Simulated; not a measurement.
# C3H8F3NZr at 3 levels of theory: results, times and hardware

C3H8F3NZr has 16 atoms, and is taken here with a charge of +1 and with spin multiplicity 2. A run at the PBE0-D4/def2-TZVP level (305 basis functions) took 17 s, on 4 threads of an Arm Neoverse V2. Every run below took under a minute.

Neighbour distances include: Zr–F 1.92 to 1.93 Å, Zr–N 2.02 Å, Zr–C 2.99 to 3.12 Å, C–N 1.46 Å. Single points, computed with an electronic-structure code. Settings: def2-TZVP (305 functions); unrestricted; no search from other starts; core potential. Each one ran with 4 threads of an Arm Neoverse V2.
- PBE-D4 (started from an earlier run): 7.0 s; energy −520.15916 hartree
- r²SCAN-D4 (started from an earlier run): 13 s; energy −520.44822 hartree
- PBE0-D4: 17 s; energy −520.13688 hartree

No ratio to PBE-D4 is drawn for r²SCAN-D4 or PBE0-D4, because of different settings or a start from an earlier run.

The PBE0-D4 run was launched with `dft run in.yaml --threads 4 --pin off --events-out ev --progress --plain --max-ram 4787MiB`.

Times are wall-clock times, each measured once on a host shared with other jobs, which makes it rough. The times of the program are those of a development build of December 2026. The results hold for the settings shown, and need not be converged.
